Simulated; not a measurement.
# What PBE and RPA@PBE cost for C9H24AsIn

C9H24AsIn has 35 atoms, and is taken here as neutral and with spin multiplicity 1. A run at the RPA@PBE/def2-SVP level (304 basis functions) finished in 33 s, on 4 threads of an AMD EPYC 7R43 (Zen 3), building on an earlier run.

Neighbour distances include: In–As 2.87 Å, In–C 2.21 Å, C–As 1.95 Å, C–C 1.53 Å. Single points, run with an electronic-structure code. Each run used 4 threads of an AMD EPYC 7R43 (Zen 3).

| Method | Basis | Energy (hartree) | Correlation energy (hartree) | HOMO–LUMO gap (eV) | Dipole (D) | Wall time | Notes |
| --- | --- | --- | --- | --- | --- | --- | --- |
| PBE-D4 | def2-SVP (304 functions) | −2782.02734 | – | 4.63 | – | 9.5 s | no search from other starts; core potential; started from an earlier run |
| r²SCAN-D4 | def2-TZVP (521 functions) | −2783.37844 | – | 4.90 | – | 34 s | no search from other starts; core potential; started from an earlier run |
| HF | STO-3G (114 functions) | −8242.89540 | – | 15.72 | – | 2.9 s | no search from other starts |
| PBE0-D4 | def2-SVP (304 functions) | −2782.17754 | – | 6.59 | – | 19 s | no search from other starts; core potential; started from an earlier run |
| ωB97M-V | def2-mTZVP (315 functions) | −2783.08193 | – | – | 3.62 | 76 s | core potential; also forces |
| MP2 | def2-SVP (304 functions) | −2779.29254 | −1.66931 | – | – | 22 s | 22 frozen orbitals; no search from other starts; core potential; started from an earlier run |
| RPA@PBE | def2-SVP (304 functions) | −2780.30752 | −2.78286 | – | – | 33 s | 22 frozen orbitals; no search from other starts; core potential; started from an earlier run |

No ratio to PBE-D4/def2-SVP is drawn for the higher levels, because of different settings or a start from an earlier run.

The RPA@PBE/def2-SVP run was launched with `dft run in.yaml --threads 4 --pin off --events-out ev --progress --plain --max-ram 6963MiB`.

Times are wall-clock times, each measured once on a shared host, where other jobs can slow it. The times of the program are those of a development build of December 2026. Unless noted, its times include a search for a lower state from other starts. Results belong to these settings; their convergence is not shown here.
